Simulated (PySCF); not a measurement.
# C4H4BrF3O at 2 levels of theory: results, times and hardware

C4H4BrF3O (SMILES O=C(CCBr)C(F)(F)F) has 13 atoms, and is taken here as neutral and with spin multiplicity 1. An NMR calculation at the PBE0/pcSseg-1 level (197 basis functions) took 25 s in PySCF, on 1 thread of an Arm Neoverse V2. Every run below took under a minute.

Neighbour distances include: C–Br 1.95 Å, C–F 1.33 to 1.34 Å, C–O 1.19 Å, C–C 1.50 to 1.56 Å. NMR calculations with field gradients, run with PySCF 2.14.0 (with in-house routines). Settings: density fitting. Each one ran with 1 thread of an Arm Neoverse V2.
- OPBE (6-31G*, 152 functions; also a triplet excitation): 26 s; mean C shielding 101.0 ppm, mean H shielding 28.88 ppm, HOMO–LUMO gap 3.84 eV
- PBE0 (pcSseg-1, 197 functions): 25 s; mean C shielding 85.4 ppm, mean H shielding 28.19 ppm, HOMO–LUMO gap 6.29 eV

No cost ratio is given, since the runs differ in settings.

Times are wall-clock times, each measured once on a shared host, where other jobs can slow it. Results belong to these settings; their convergence is not shown here.
